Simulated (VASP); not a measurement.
The cost of calculations on AgCl

The system is a periodic cell of composition AgCl. A run at the r²SCAN level (2 atoms, 3×3×3 k mesh) took 21 s in VASP, with 1 MPI rank on an Intel Xeon Platinum 8488C (Sapphire Rapids). Every run below took under a minute.

Cell: 2 atoms, edges of 3.924 Å, angles of 60°, 21.37 Å³ per atom. Single points with forces and stress, computed with VASP 6.6.1. Settings: a 3×3×3 k mesh; no spin polarisation.

Method  Basis                 Gap (eV)  Pressure (GPa)  Largest force (eV/Å)  Wall time  Hardware
PBE     PAW (Ag, Cl), 500 eV  1.28      1.9             0.024                 8.7 s      1 MPI rank, AMD EPYC 7R43 (Zen 3)
r²SCAN  PAW (Ag, Cl), 550 eV  1.80      0.2             0.027                 21 s       1 MPI rank, Intel Xeon Platinum 8488C (Sapphire Rapids)

No cost ratio is given, since the runs differ in hardware and settings. The time of r²SCAN includes a first step with PBE, which took 5.1 s.

Each step of the r²SCAN run was launched with:
    mpirun -np 1 vasp_std > vasp.out

Each time is the wall time of a single run on a host shared with other jobs, which makes it rough. Gaps are read on the k mesh, which can miss the band edges. The results hold for the settings shown, and need not be converged.
